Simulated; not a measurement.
AlSi2N2H9: results and run times by method

AlSi2N2H9 (SMILES [NH2][AlH][N]([SiH3])[SiH3]) has 14 atoms, and is taken here as neutral and with spin multiplicity 1. A run at the CCSD(T)/def2-TZVPP level (314 basis functions) took 19 min, on 4 threads of an Arm Neoverse V1.

Neighbour distances include: Si–N 1.73 Å, Al–N 1.76 to 1.80 Å, Si–H 1.49 Å, Al–H 1.58 Å. Single points, computed with an electronic-structure code. Hardware for each run: 4 threads of an Arm Neoverse V1.

Method     Basis                       Energy (hartree)  Correlation energy (hartree)  HOMO–LUMO gap (eV)  Dipole (D)  Wall time  Notes
PBE-D4     def2-TZVPP (314 functions)  −935.93565        –                             5.03                1.52        4.1 s      also forces
r²SCAN-D4  def2-TZVPP (314 functions)  −936.37803        –                             5.68                1.51        9.0 s      also forces
PBE0-D4    def2-TZVPP (314 functions)  −936.03148        –                             7.20                –           6.0 s
ωB97M-V    def2-TZVPP (314 functions)  −936.40369        –                             11.10               1.47        20 s       also forces
ωB97X-V    def2-TZVPP (314 functions)  −936.35557        –                             11.50               –           13 s
B2PLYP     def2-TZVPP (314 functions)  −936.07184        –                             –                   –           10 s       17 frozen orbitals
MP2        def2-QZVPP (594 functions)  −934.97322        −0.81530                      –                   –           56 s       17 frozen orbitals
CCSD(T)    def2-TZVPP (314 functions)  −934.97688        −0.85106                      –                   –           19 min     17 frozen orbitals

With matching settings and hardware, r²SCAN-D4/def2-TZVPP took about 2.2 times as long as PBE-D4/def2-TZVPP, and ωB97M-V/def2-TZVPP about 4.9 times. No ratio to PBE-D4/def2-TZVPP is drawn for the other higher levels, since the runs differ in settings.

The CCSD(T)/def2-TZVPP run was launched with:
    dft run in.yaml --threads 4 --pin off --events-out ev --progress --plain --max-ram 10444MiB

Each time is the wall time of a single run on a host shared with other jobs, which makes it rough. The times of the program are those of a development build of December 2026. Unless noted, its times include a search for a lower state from other starts. The results hold for the settings shown, and need not be converged.
